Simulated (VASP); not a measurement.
# The cost of calculations on C12

The system is a supercell of composition C12. A run at the r²SCAN level (12 atoms, 15×15×4 k mesh) needed 8.4 min in VASP, with 1 MPI rank on an Intel Xeon.

Cell: 12 atoms, edges of 2.518, 2.518 and 12.333 Å, angles of 90°, 90° and 120°, 5.64 Å³ per atom. Single point with forces and stress, computed with VASP 6.6.1. Settings: plane waves to 580 eV with PAW (C); a 15×15×4 k mesh; no spin polarisation. r²SCAN took 8.4 min with 1 MPI rank on an Intel Xeon. Result: gap 4.38 eV, pressure 0.5 GPa.

The time of r²SCAN includes a first step with PBE, which took 2.3 min.

Another structure of this composition: 12 atoms, edges of 2.526, 2.526 and 12.372 Å, angles of 90°, 90° and 120°, 5.70 Å³ per atom. Single point with forces, stress and fields on a grid, run with VASP 6.6.1. Settings: plane waves to 520 eV with PAW (C); a 12×12×4 k mesh; no spin polarisation. PBE took 2.8 min with 1 MPI rank on an Intel Xeon Platinum 8481C (Sapphire Rapids). Result: gap 4.17 eV, pressure 0.6 GPa.

Each step of the r²SCAN run was launched with `mpirun -np 1 vasp_std > vasp.out`.

Each time is the wall time of a single run on a host shared with other jobs, which makes it rough. Gaps lie between the cell's highest filled and lowest empty level on the k mesh. The results hold for the settings shown, and need not be converged.
